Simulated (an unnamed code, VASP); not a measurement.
MgCdSe2: results and run times by method

The system is a crystal of composition MgCdSe2. A run at the r²SCAN level (8 atoms, 6×6×6 k mesh) finished in 1.7 min in the unnamed code, on 1 thread of an Arm Neoverse V2.

Cell: 8 atoms, space group I-42d, edges of 7.469 Å, angles of 131.9°, 131.9° and 70.4°, 28.27 Å³ per atom. Single points with forces and stress, computed with the unnamed code. Settings: a 6×6×6 k mesh; no spin polarisation. Each run used 1 thread of an Arm Neoverse V2.

Method  Basis        Gap (eV)  Pressure (GPa)  Largest force (eV/Å)  Wall time  Notes
PBE     PAW, 420 eV  1.49      0.0             0.000                 7.4 min    also bands on a path, DOS, Bader charges, populations and fields on a grid
r²SCAN  PAW, 500 eV  2.03      −1.3            0.024                 1.7 min

No cost ratio is given, since the runs differ in settings.

Starting cell: 8 atoms, space group I-42d, edges of 7.363 Å, angles of 131.9°, 131.9° and 70.4°, 27.09 Å³ per atom. Relaxation of cell and atoms, run with VASP 6.6.1. Settings: plane waves to 660 eV with PAW (Cd, Mg, Se); a 6×6×6 k mesh; no spin polarisation; r²SCAN+rVV10. Result: relaxed volume 27.21 Å³/atom, gap 2.09 eV.

The r²SCAN run was launched with:
    dft run input.yaml --threads 1 --pin off --max-ram 2560MiB --backend cpu --events-out ev --progress --plain --runs-dir out

Each time is the wall time of a single run on a shared host, where other jobs can slow it. The unnamed code was a development build of December 2026, and later builds may differ in speed. Gaps are read on the k mesh, which can miss the band edges. The results hold for the settings shown, and need not be converged.
